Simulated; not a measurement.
# Timings for CH4OSSi: SVWN5 and B3LYP5

CH4OSSi (SMILES O[SiH2]C=S) has 8 atoms, and is taken here as neutral and with spin multiplicity 3, which need not be its ground state. A run at the B3LYP5/def2-mTZVP level (99 basis functions) finished in 2.9 s, on 2 threads of an Arm Neoverse V1. Every run below took under ten seconds.

Neighbour distances include: Si–O 1.63 Å, C–S 1.61 Å, Si–C 1.89 Å, Si–H 1.49 Å. Single point with forces, computed with an electronic-structure code. Settings: def2-mTZVP (99 functions); unrestricted. SVWN5 took 3.4 s on 2 threads of an Arm Neoverse V1. Result: energy −799.98080 hartree, dipole 1.17 D.

Another geometry was used too. Neighbour distances include: Si–O 1.69 Å, C–S 1.78 Å, Si–C 2.01 Å, Si–H 1.20 to 1.24 Å. No bond of normal length joins CH3OSSi and H, which come within 1.35 Å. The geometry need not be a minimum. Single point, run with an electronic-structure code. Settings: def2-mTZVP (99 functions); unrestricted; density fitting. B3LYP5 took 2.9 s on 2 threads of an Arm Neoverse V1. Result: energy −803.12849 hartree.

The B3LYP5 run was launched with `dft run in.yaml --threads 2 --pin off --events-out ev --progress --plain --max-ram 4352MiB`.

Each time is the wall time of a single run on a host shared with other jobs, which makes it rough. The program was a development build of December 2026, and later builds may differ in speed. Unless noted, its times include a search for a lower state from other starts. The results hold for the settings shown, and need not be converged.
